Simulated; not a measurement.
The cost of calculations on SnH2

The system is a crystal of composition SnH2. A run at the r²SCAN level (3 atoms, 12×12×4 k mesh) needed 6.6 s, on 1 thread of an Arm Neoverse V1. Every run below took under a minute.

Cell: 3 atoms, space group P6/mmm, edges of 3.156, 3.156 and 8.388 Å, angles of 90°, 90° and 120°, 24.12 Å³ per atom. Single points with forces and stress, computed with an electronic-structure code. Settings: a 12×12×4 k mesh; no spin polarisation. Each run used 1 thread of an Arm Neoverse V1.

Method  Basis        Gap (eV)  Pressure (GPa)  Largest force (eV/Å)  Wall time  Notes
PBE     PAW, 420 eV  none      0.0             0.005                 24 s       also bands on a path, DOS, Bader charges, populations and fields on a grid
r²SCAN  PAW, 500 eV  none      −0.8            0.276                 6.6 s

No cost ratio is given, since the runs differ in settings.

The r²SCAN run was launched with:
    dft run input.yaml --threads 1 --pin off --max-ram 2560MiB --backend cpu --events-out ev --progress --plain --runs-dir out

Times are wall-clock times, each measured once on a shared host, where other jobs can slow it. The program was a development build of December 2026, and later builds may differ in speed. The results hold for the settings shown, and need not be converged.
